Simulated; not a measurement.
# The cost of calculations on CH4FNOSi

CH4FNOSi (SMILES NC1(F)O[SiH2]1) has 9 atoms, and is taken here as neutral and with spin multiplicity 1. A run at the CCSD(T)/def2-TZVPP level (222 basis functions) needed 3.4 min, on 2 threads of an Arm Neoverse V1. Every run below took under five minutes.

Neighbour distances include: Si–O 1.68 Å, Si–C 1.82 Å, C–F 1.38 Å, C–O 1.41 Å. Single points, run with an electronic-structure code. Settings: def2-TZVPP (222 functions). Hardware for each run: 2 threads of an Arm Neoverse V1.

| Method | Energy (hartree) | Correlation energy (hartree) | HOMO–LUMO gap (eV) | Dipole (D) | Wall time | Notes |
| --- | --- | --- | --- | --- | --- | --- |
| BLYP-D4 | −559.89536 | – | 4.41 | – | 3.5 s |  |
| revPBE-D4 | −559.80906 | – | 4.45 | – | 3.6 s |  |
| B97M-V | −559.79133 | – | 4.95 | – | 14 s |  |
| r²SCAN-D4 | −559.78113 | – | 4.97 | 1.84 | 8.0 s | also forces |
| HSE06-D4 | −559.51489 | – | 5.82 | – | 6.0 s |  |
| PBE0-D4 | −559.53384 | – | 6.60 | – | 6.0 s |  |
| ωB97X-V | −559.80100 | – | 11.00 | – | 13 s |  |
| PBE-QIDH | −559.40477 | – | – | – | 9.5 s | 9 frozen orbitals |
| MP2 | −559.18303 | −1.19991 | – | – | 70 s | no frozen orbitals; also forces |
| RPA@PBE | −559.44787 | −1.53301 | – | – | 9.5 s | 9 frozen orbitals |
| CCSD(T) | −559.01886 | −1.03574 | – | – | 3.4 min | 9 frozen orbitals |

With matching settings and hardware, PBE-QIDH took about 2.7 times as long as BLYP-D4, RPA@PBE about 2.7 times and CCSD(T) about 57 times. No ratio to BLYP-D4 is drawn for r²SCAN-D4 or MP2, since the runs differ in settings.

The CCSD(T) run was launched with `dft run in.yaml --threads 2 --pin off --events-out ev --progress --plain --max-ram 4352MiB`.

Times are wall-clock times, each measured once on a shared host, where other jobs can slow it. The program was a development build of December 2026, and later builds may differ in speed. Unless noted, its times include a search for a lower state from other starts. Results belong to these settings; their convergence is not shown here.
